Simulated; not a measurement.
# What BLYP and CCSD(T) cost for C2H6ClIn

C2H6ClIn (SMILES C[CH2][InH][Cl]) has 10 atoms, and is taken here as neutral and with spin multiplicity 1. A run at the CCSD(T)/def2-TZVPP level (238 basis functions) needed 36 s, on 4 threads of an Intel Xeon 6975P-C (Granite Rapids). Every run below took under a minute.

Neighbour distances include: In–Cl 2.36 Å, In–C 2.15 Å, C–C 1.52 Å, In–H 1.71 Å. Single points, computed with an electronic-structure code. Settings: core potential. Each run used 4 threads of an Intel Xeon 6975P-C (Granite Rapids).

| Method | Basis | Energy (hartree) | Correlation energy (hartree) | HOMO–LUMO gap (eV) | Dipole (D) | Wall time | Notes |
| --- | --- | --- | --- | --- | --- | --- | --- |
| BLYP-D4 | def2-TZVPP (238 functions) | −730.15544 | – | 4.05 | – | 1.2 s |  |
| revPBE-D4 | def2-TZVPP (238 functions) | −730.20096 | – | 4.22 | – | 1.2 s |  |
| B97M-V | def2-TZVPP (238 functions) | −730.12825 | – | 4.47 | – | 4.2 s |  |
| r²SCAN-D4 | def2-TZVPP (238 functions) | −730.23205 | – | 4.66 | 3.49 | 2.2 s | also forces |
| HSE06-D4 | def2-TZVPP (238 functions) | −729.98016 | – | 5.29 | – | 1.9 s |  |
| LC-ωPBE | def2-TZVPP (238 functions) | −730.09914 | – | 10.58 | – | 1.6 s |  |
| PBE0-D4 | def2-TZVPP (238 functions) | −729.99491 | – | 6.05 | – | 1.6 s |  |
| B2PLYP | def2-TZVPP (238 functions) | −729.81641 | – | – | – | 3.1 s | 11 frozen orbitals |
| MP2 | def2-QZVPP (446 functions) | −729.10523 | −1.06548 | – | – | 11 s | 11 frozen orbitals |
| RPA@PBE | def2-TZVPP (238 functions) | −729.30445 | −1.33619 | – | – | 3.1 s | 11 frozen orbitals |
| CCSD(T) | def2-TZVPP (238 functions) | −728.92724 | −0.90552 | – | – | 36 s | 11 frozen orbitals |

At the same numerical settings on the same kind of machine, B2PLYP/def2-TZVPP took about 2.6 times as long as BLYP-D4/def2-TZVPP, RPA@PBE/def2-TZVPP about 2.6 times and CCSD(T)/def2-TZVPP about 30 times. No ratio to BLYP-D4/def2-TZVPP is drawn for r²SCAN-D4/def2-TZVPP or MP2/def2-QZVPP, since the runs differ in settings.

The CCSD(T)/def2-TZVPP run was launched with `dft run in.yaml --threads 4 --pin off --events-out ev --progress --plain --max-ram 10444MiB`.

Each time is the wall time of a single run on a host shared with other jobs, which makes it rough. The program was a development build of December 2026, and later builds may differ in speed. Unless noted, its times include a search for a lower state from other starts. Results belong to these settings; their convergence is not shown here.
